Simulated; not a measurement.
Au2Se at 3 levels of theory: results, times and hardware

Au2Se has 3 atoms, and is taken here with a charge of +1 and with spin multiplicity 2. A run at the PBE0-D4/def2-TZVP level (128 basis functions) took 5.5 s, on 4 threads of an Arm Neoverse V1. Every run below took under ten seconds.

Neighbour distances: Au–Au 3.19 Å, Au–Se 2.34 Å. Single points, run with an electronic-structure code. Settings: def2-TZVP (128 functions); unrestricted; core potential. Hardware for each run: 4 threads of an Arm Neoverse V1.

Method     Energy (hartree)  Wall time  Notes
PBE-D4     −2672.51554       2.8 s      no search from other starts; started from an earlier run
r²SCAN-D4  −2672.88936       6.5 s      no search from other starts; started from an earlier run
PBE0-D4    −2672.49387       5.5 s

No ratio to PBE-D4 is drawn for r²SCAN-D4 or PBE0-D4, because of different settings or a start from an earlier run.

The PBE0-D4 run was launched with:
    dft run in.yaml --threads 4 --pin off --events-out ev --progress --plain --max-ram 3916MiB

Times are wall-clock times, each measured once on a shared host, where other jobs can slow it. The program was a development build of December 2026, and later builds may differ in speed. Unless noted, its times include a search for a lower state from other starts. Results belong to these settings; their convergence is not shown here.
